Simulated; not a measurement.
C64N at 2 levels of theory: results, times and hardware

The system is a supercell of composition C64N with a charge of −2 per cell. A run at the HSE06 level (65 atoms, 1×1×1 shifted k mesh) finished in 1.8 min, on 7 threads of an Arm Neoverse V2. Every run below took under five minutes.

Starting cell: 65 atoms, edges of 7.108 Å, angles of 90°, 5.52 Å³ per atom. Relaxation of the atoms, run with an electronic-structure code. Further output: populations. Settings: plane waves to 420 eV with PAW; a 1×1×1 shifted k mesh; spin-polarised; symmetry off. PBEsol took 42 s on 7 threads of an Arm Neoverse V2. Result: gap 0.11 eV, net moment 0.99 μB.

Cell: 65 atoms, edges of 7.108 Å, angles of 90°, 5.52 Å³ per atom. Its atoms' positions may differ from those above. Single point with forces, populations and analysis of states, computed with an electronic-structure code. Settings: plane waves to 420 eV with PAW; a 1×1×1 shifted k mesh; spin-polarised; symmetry off. HSE06 took 1.8 min on 7 threads of an Arm Neoverse V2. Result: gap 0.63 eV, largest force 0.470 eV/Å, net moment 1.00 μB.

At one k point in this cell, the results of HSE06 may be off.

The HSE06 run was launched with:
    dft run in.yaml --threads 7 --pin off --max-ram 13300MiB --runs-dir r --events-out ev --progress --plain

Each time is the wall time of a single run on a host shared with other jobs, which makes it rough. The program was a development build of December 2026, and later builds may differ in speed. With spin, its times can include a search for a lower state. Gaps lie between the cell's highest filled and lowest empty level on the k mesh. The 1×1×1 mesh is coarse, and a denser one would cost more. Results belong to these settings; their convergence is not shown here.
